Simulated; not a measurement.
# Cr2O: results and run times by method

Cr2O has 3 atoms, and is taken here as neutral and with spin multiplicity 5, which need not be its ground state. A run at the RPA@PBE/def2-TZVP level (121 basis functions) finished in 3.0 s, on 4 threads of an Arm Neoverse V2, building on an earlier run. Every run below took under a minute.

Neighbour distances: Cr–Cr 1.91 Å, Cr–O 1.82 Å. Single points, run with an electronic-structure code. Settings: def2-TZVP (121 functions); unrestricted; no search from other starts; started from an earlier run. Hardware for each run: 4 threads of an Arm Neoverse V2.

| Method | Energy (hartree) | Correlation energy (hartree) | Wall time | Notes |
| --- | --- | --- | --- | --- |
| PBE-D4 | −2163.62326 | – | 2.2 s |  |
| B97M-V | −2163.56809 | – | 20 s |  |
| r²SCAN-D4 | −2164.03062 | – | 11 s |  |
| CAM-B3LYP-D4 | −2164.14188 | – | 8.0 s |  |
| LC-ωPBE | −2163.63130 | – | 7.0 s |  |
| ωB97X-V | −2163.74407 | – | 25 s |  |
| PBE-QIDH | −2163.21241 | – | 7.5 s | 11 frozen orbitals |
| RPA@PBE | −2162.82580 | −1.87286 | 3.0 s | 11 frozen orbitals |

No ratio to PBE-D4 is drawn for the higher levels, because of a start from an earlier run. ⟨S²⟩ of the unrestricted determinant reaches 7.83, against 6.00 for a pure spin state.

The RPA@PBE run was launched with `dft run in.yaml --threads 4 --pin off --events-out ev --progress --plain --max-ram 3916MiB`.

Times are wall-clock times, each measured once on a shared host, where other jobs can slow it. The times of the program are those of a development build of December 2026. Results belong to these settings; their convergence is not shown here.
